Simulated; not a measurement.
W23Se49 at 3 levels of theory: results, times and hardware

The system is a supercell of composition W23Se49 with a charge of −1 per cell. A run at the HSE06 level (72 atoms, 1×1×1 shifted k mesh) finished in 3.4 min, on one NVIDIA H100 GPU and 4 threads of an AMD EPYC 7R13 (Zen 3), building on an earlier run. Every run below took under five minutes.

Cell: 72 atoms, edges of 11.258, 11.258 and 12.826 Å, angles of 90°, 90° and 120°, 19.55 Å³ per atom. Single points with forces, computed with an electronic-structure code. Settings: spin-polarised; total moment held. Each run used one NVIDIA H100 GPU and 4 threads of an AMD EPYC 7R13 (Zen 3).

Method  Basis                         k mesh         Gap (eV)  Largest force (eV/Å)  Net moment (μB)  Wall time  Notes
PBE     PAW (an earlier set), 420 eV  1×1×1 shifted  0.22      0.010                 1.00             8.8 s      started from an earlier run
r²SCAN  PAW (an earlier set), 500 eV  2×2×2 shifted  0.32      0.431                 1.00             32 s
HSE06   PAW (an earlier set), 420 eV  1×1×1 shifted  –         0.588                 –                3.4 min    started from an earlier run; also populations, field gradients and analysis of states

No ratio to PBE is drawn for r²SCAN or HSE06, since the runs differ in settings. At one k point in this cell, the results of HSE06 may be off.

Times are wall-clock times, each measured once on a shared host, where other jobs can slow it. Other jobs may have used the GPU too. The program was a development build of December 2026, and later builds may differ in speed. With spin, its times can include a search for a lower state. Gaps lie between the cell's highest filled and lowest empty level on the k mesh. Results belong to these settings; their convergence is not shown here.
